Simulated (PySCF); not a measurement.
# The cost of calculations on C7H6O

C7H6O (SMILES Oc1ccc2c(c1)C2) has 14 atoms, and is taken here as neutral and with spin multiplicity 1. An NMR calculation at the PBE0/pcSseg-1 level (166 basis functions) needed 27 s in PySCF, on 1 thread of an Arm Neoverse N1. Every run below took under a minute.

Neighbour distances: C–O 1.36 Å, C–C 1.35 to 1.49 Å, O–H 0.96 Å, C–H 1.08 to 1.09 Å. NMR calculations, computed with PySCF 2.14.0 (with in-house routines). Settings: pcSseg-1 (166 functions); density fitting. Each one ran with 1 thread of an Arm Neoverse N1.
- KT3: 42 s; mean C shielding 81.0 ppm, mean H shielding 26.52 ppm, HOMO–LUMO gap 4.06 eV
- PBE0: 27 s; mean C shielding 73.5 ppm, mean H shielding 26.29 ppm, HOMO–LUMO gap 5.87 eV

On like hardware and at like settings, PBE0 took about 0.63 times as long as KT3. A ratio under one can come from fewer iterations or a quieter host.

Times are wall-clock times, each measured once on a host shared with other jobs, which makes it rough. Results belong to these settings; their convergence is not shown here.
